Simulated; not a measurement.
# What PBE and r²SCAN cost for TiGa2S4

The system is a crystal of composition TiGa2S4. A run at the r²SCAN level (7 atoms, 12×12×4 k mesh) needed 3.5 min, on 1 thread of an AMD EPYC (Zen 3). Every run below took under five minutes.

Cell: 7 atoms, space group P3m1, edges of 3.538, 3.538 and 15.483 Å, angles of 90°, 90° and 120°, 23.98 Å³ per atom. Single points with forces and stress, run with an electronic-structure code. Settings: no spin polarisation. Hardware for each run: 1 thread of an AMD EPYC (Zen 3).

| Method | Basis | k mesh | Gap (eV) | Pressure (GPa) | Largest force (eV/Å) | Wall time |
| --- | --- | --- | --- | --- | --- | --- |
| PBE | PAW, 420 eV | 6×6×1 | 0.40 | 0.1 | 0.010 | 12 s |
| r²SCAN | PAW, 500 eV | 12×12×4 | 0.66 | −1.5 | 0.300 | 3.5 min |

No cost ratio is given, since the runs differ in settings.

The r²SCAN run was launched with `dft run input.yaml --threads 1 --pin off --max-ram 2560MiB --backend cpu --events-out ev --progress --plain --runs-dir out`.

Times are wall-clock times, each measured once on a host shared with other jobs, which makes it rough. The program was a development build of December 2026, and later builds may differ in speed. Gaps are read on the k mesh, which can miss the band edges. The results hold for the settings shown, and need not be converged.
